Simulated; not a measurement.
# What PBE0 and RPA@HF cost for C4H8O2

C4H8O2 (SMILES C=C(OC)OC) has 14 atoms, and is taken here as neutral and with spin multiplicity 3, which need not be its ground state. A run at the RPA@HF/aug-cc-pVDZ level (210 basis functions) needed 52 s, on 2 threads of an AMD EPYC 7R13 (Zen 3). Every run below took under a minute.

Neighbour distances: C–O 1.34 to 1.41 Å, C–C 1.34 Å, C–H 1.08 to 1.09 Å. Single point, computed with an electronic-structure code. Settings: aug-cc-pVDZ (210 functions); unrestricted. RPA@HF (6 frozen orbitals) took 52 s on 2 threads of an AMD EPYC 7R13 (Zen 3). Result: energy −306.77445 hartree, correlation energy −1.07285 hartree.

Another geometry was used too. Neighbour distances: C–O 1.35 to 1.42 Å, C–C 1.36 Å, C–H 1.09 to 1.11 Å. Single point, computed with an electronic-structure code. Settings: def2-SVPD (190 functions); unrestricted. PBE0 took 11 s on 2 threads of an Arm Neoverse V2. Result: energy −306.92349 hartree.

The RPA@HF/aug-cc-pVDZ run was launched with `dft run in.yaml --threads 2 --pin off --events-out ev --progress --plain --max-ram 22528MiB --backend cpu`.

Each time is the wall time of a single run on a host shared with other jobs, which makes it rough. The times of the program are those of a development build of December 2026. Unless noted, its times include a search for a lower state from other starts. The results hold for the settings shown, and need not be converged.
